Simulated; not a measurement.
# How long does CCSD(T) take for C3H7O2?

C3H7O2 (SMILES C[CH]C(O)O) has 12 atoms, and is taken here as neutral and with spin multiplicity 2. A run at the CCSD(T)/def2-SVP level (105 basis functions) needed 41 s, on 2 threads of an Arm Neoverse V1. Every run below took under a minute.

Neighbour distances: C–O 1.39 to 1.40 Å, C–C 1.48 to 1.49 Å, O–H 0.96 to 0.97 Å, C–H 1.09 to 1.11 Å. Single points, run with an electronic-structure code. Settings: unrestricted. Each run used 2 threads of an Arm Neoverse V1.
- PBE0 (def2-TZVPD, 254 functions; also forces): 13 s; energy −268.72811 hartree, dipole 0.44 D
- MP2 (def2-TZVPP, 253 functions; 5 frozen orbitals): 8.4 s; energy −268.43943 hartree, correlation energy −0.96785 hartree
- CCSD(T) (def2-SVP, 105 functions; 5 frozen orbitals): 41 s; energy −267.99591 hartree, correlation energy −0.83948 hartree

No ratio to PBE0/def2-TZVPD is drawn for MP2/def2-TZVPP or CCSD(T)/def2-SVP, since the runs differ in settings.

Another geometry was used too. Neighbour distances: C–O 1.40 to 1.42 Å, C–C 1.47 to 1.48 Å, O–H 0.96 to 0.97 Å, C–H 1.07 to 1.11 Å. Single point, run with an electronic-structure code. Settings: def2-SVP (105 functions); unrestricted; no search from other starts. r²SCAN-D4 took 3.6 s on 2 threads of an Arm Neoverse V1. Result: energy −268.56915 hartree.

The CCSD(T)/def2-SVP run was launched with `dft run input.yaml --threads 2 --pin off --max-ram 4350MiB --events-out events.jsonl --progress --plain --runs-dir runs`.

Times are wall-clock times, each measured once on a host shared with other jobs, which makes it rough. The times of the program are those of a development build of December 2026. Unless noted, its times include a search for a lower state from other starts. Results belong to these settings; their convergence is not shown here.
